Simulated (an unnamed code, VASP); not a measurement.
# The cost of calculations on Pt3Sn

The system is a crystal of composition Pt3Sn. A run at the PBE0 level (4 atoms, 3×3×3 k mesh) needed 3.3 min in VASP, with 1 MPI rank on an Intel Xeon Platinum 8488C (Sapphire Rapids).

Starting cell: 4 atoms, space group Pm-3m, edges of 4.000 Å, angles of 90°, 16.00 Å³ per atom. Relaxations of cell and atoms, run with the unnamed code. Settings: no spin polarisation. Hardware for each run: 1 thread of an Intel Xeon 6975P-C (Granite Rapids).
- PBE (plane waves to 420 eV with PAW; 6×6×6 mesh): relaxed volume 16.76 Å³/atom, no gap
- PBEsol (plane waves to 420 eV with PAW; 16×16×16 mesh; also fields on a grid): relaxed volume 16.07 Å³/atom, no gap
- r²SCAN (plane waves to 500 eV with PAW; 10×10×10 mesh): relaxed volume 16.30 Å³/atom, no gap

No ratio to PBE is drawn for r²SCAN, since the runs differ in settings.

Another cell: 4 atoms, space group Pm-3m, edges of 3.941 Å, angles of 90°, 15.30 Å³ per atom. Single points, computed with VASP 6.6.1. Settings: no spin polarisation.
- PBE (plane waves to 520 eV with PAW (Pt, Sn_d); 7×7×7 mesh): 19 s with 1 MPI rank on an AMD EPYC 9R45 (Zen 5); no gap, pressure 22.6 GPa
- PBE0 (plane waves to 400 eV with PAW (Pt, Sn_d); 3×3×3 mesh): 3.3 min with 1 MPI rank on an Intel Xeon Platinum 8488C (Sapphire Rapids); no gap, pressure 16.2 GPa

No cost ratio is given, since the runs differ in hardware and settings. The time of PBE0 includes a first step with PBE, which took 5.2 s.

Each step of the PBE0 run was launched with `mpirun -np 1 vasp_std > vasp.out`.

Times are wall-clock times, each measured once on a shared host, where other jobs can slow it. The 3×3×3 mesh is coarse, and a denser one would cost more. Results belong to these settings; their convergence is not shown here.
